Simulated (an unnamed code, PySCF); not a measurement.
# CH7AlBN: results and run times by method

CH7AlBN (SMILES CB[NH][AlH2]) has 11 atoms, and is taken here as neutral and with spin multiplicity 1. An NMR calculation at the PBE0/pcSseg-1 level (110 basis functions) took 14 s in PySCF, on 1 thread of an Arm Neoverse N1.

Neighbour distances include: Al–N 1.81 Å, B–N 1.42 Å, B–C 1.58 Å, Al–H 1.54 Å. NMR calculation with field gradients, run with PySCF 2.14.0 (with in-house routines). Settings: pcSseg-1 (110 functions); density fitting. PBE0 took 14 s on 1 thread of an Arm Neoverse N1. Result: mean C shielding 177.2 ppm, mean H shielding 28.59 ppm, HOMO–LUMO gap 6.51 eV.

Neighbour distances at the start include: Al–N 1.89 Å, B–N 1.50 Å, B–C 1.54 Å, Al–H 1.59 to 1.60 Å. Geometry optimisation, computed with the unnamed code. Settings: def2-SVP (95 functions), PBE-D4. Result: energy −363.93169 hartree, dipole 2.07 D.

Each time is the wall time of a single run on a shared host, where other jobs can slow it. The unnamed code was a development build of December 2026. The results hold for the settings shown, and need not be converged.
